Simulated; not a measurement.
# What PBE and PBE0 cost for C4H16P2Pt

C4H16P2Pt has 23 atoms, and is taken here with a charge of +1 and with spin multiplicity 2. A run at the PBE0-D4/def2-TZVP level (334 basis functions) finished in 2.0 min, on 4 threads of an Arm Neoverse N1.

Neighbour distances include: Pt–P 2.27 Å, C–P 1.83 Å, Pt–H 1.66 Å, P–H 1.42 Å. Single points, computed with an electronic-structure code. Settings: def2-TZVP (334 functions); unrestricted; no search from other starts; core potential. Hardware for each run: 4 threads of an Arm Neoverse N1.
- PBE-D4 (started from an earlier run): 21 s; energy −963.50740 hartree
- r²SCAN-D4 (started from an earlier run): 55 s; energy −963.90612 hartree
- PBE0-D4: 2.0 min; energy −963.54344 hartree

No ratio to PBE-D4 is drawn for r²SCAN-D4 or PBE0-D4, because of different settings or a start from an earlier run.

The PBE0-D4 run was launched with `dft run in.yaml --threads 4 --pin off --events-out ev --progress --plain --max-ram 8704MiB`.

Each time is the wall time of a single run on a host shared with other jobs, which makes it rough. The program was a development build of December 2026, and later builds may differ in speed. The results hold for the settings shown, and need not be converged.
